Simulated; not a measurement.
# C5H5ClS: results and run times by method

C5H5ClS (SMILES Cc1sccc1Cl) has 12 atoms, and is taken here as neutral and with spin multiplicity 1. A run at the CCSD(T)/def2-SVP level (131 basis functions) needed 80 s, on 2 threads of an AMD EPYC (Zen 3). Every run below took under five minutes.

Neighbour distances: C–Cl 1.73 Å, C–S 1.72 to 1.73 Å, C–C 1.37 to 1.49 Å, C–H 1.09 to 1.10 Å. Single points, run with an electronic-structure code. Each one ran with 2 threads of an AMD EPYC (Zen 3).

| Method | Basis | Energy (hartree) | Correlation energy (hartree) | Wall time | Notes |
| --- | --- | --- | --- | --- | --- |
| MP2 | def2-TZVPP (309 functions) | −1050.52964 | −1.17306 | 56 s | 15 frozen orbitals |
| CCSD(T) | def2-SVP (131 functions) | −1049.86833 | −1.02362 | 80 s | 15 frozen orbitals |

No cost ratio is given, since the runs differ in settings.

Another geometry was used too. Neighbour distances: C–Cl 1.72 Å, C–S 1.72 to 1.73 Å, C–C 1.35 to 1.49 Å, C–H 1.07 to 1.09 Å. Single point, run with an electronic-structure code. Settings: def2-SVP (131 functions); no search from other starts. r²SCAN-D4 took 9.7 s on 2 threads of an AMD EPYC (Zen 3). Result: energy −1051.34764 hartree, HOMO–LUMO gap 4.61 eV.

The CCSD(T)/def2-SVP run was launched with `dft run input.yaml --threads 2 --pin off --max-ram 5220MiB --events-out events.jsonl --progress --plain --runs-dir runs`.

Times are wall-clock times, each measured once on a shared host, where other jobs can slow it. The times of the program are those of a development build of December 2026. Unless noted, its times include a search for a lower state from other starts. The results hold for the settings shown, and need not be converged.
